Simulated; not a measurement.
# GaGe64 at 2 levels of theory: results, times and hardware

The system is a supercell of composition GaGe64. A relaxation of the atoms and part of the cell at the r²SCAN level (65 atoms, 2×2×2 shifted k mesh) finished in 9.9 min, on 8 threads of an Intel Xeon Platinum 8488C (Sapphire Rapids).

Starting cell: 65 atoms, edges of 11.349 Å, angles of 90°, 22.49 Å³ per atom. Relaxation of the atoms and part of the cell, computed with an electronic-structure code. Settings: plane waves to 500 eV with PAW; a 2×2×2 shifted k mesh; no spin polarisation. r²SCAN took 9.9 min on 8 threads of an Intel Xeon Platinum 8488C (Sapphire Rapids). Result: relaxed volume 22.93 Å³/atom, no gap.

Another structure of this composition, at the start: 65 atoms, edges of 11.351 Å, angles of 90°, 22.50 Å³ per atom. Relaxation of the atoms and part of the cell, computed with an electronic-structure code. Settings: plane waves to 420 eV with PAW; a 2×2×2 shifted k mesh; no spin polarisation. PBEsol took 5.9 min on 8 threads of an Intel Xeon Platinum 8488C (Sapphire Rapids). Result: relaxed volume 22.90 Å³/atom, no gap.

The r²SCAN run was launched with `dft run input.yaml --threads 8 --pin off --max-ram 24576MiB --backend cpu --events-out ev --progress --plain --runs-dir out`.

Each time is the wall time of a single run on a host shared with other jobs, which makes it rough. The times of the program are those of a development build of December 2026. The results hold for the settings shown, and need not be converged.
